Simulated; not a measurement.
# Timings for KLiCl: PBE and PBE0

KLiCl has 3 atoms, and is taken here with a charge of +1 and with spin multiplicity 1. A run at the PBE0-D4/def2-TZVPD level (99 basis functions) took 2.4 s, on 1 thread of an Arm Neoverse V2. Every run below took under ten seconds.

Neighbour distances: K–Cl 3.66 Å. No bond of normal length joins Li and KCl, which come within 2.94 Å. Single points with forces, run with an electronic-structure code.
- PBE-D4 (def2-SVPD, 66 functions): 1.4 s on 1 thread of an Intel Xeon Platinum 8375C (Ice Lake); energy −1066.89905 hartree
- PBE0-D4 (def2-TZVPD, 99 functions): 2.4 s on 1 thread of an Arm Neoverse V2; energy −1067.22146 hartree

No cost ratio is given, since the runs differ in hardware and settings.

The PBE0-D4/def2-TZVPD run was launched with `dft run input.yaml --threads 1 --pin off --max-ram 2560MiB --backend cpu --events-out ev --progress --plain --runs-dir out`.

Times are wall-clock times, each measured once on a host shared with other jobs, which makes it rough. The program was a development build of December 2026, and later builds may differ in speed. Unless noted, its times include a search for a lower state from other starts. Results belong to these settings; their convergence is not shown here.
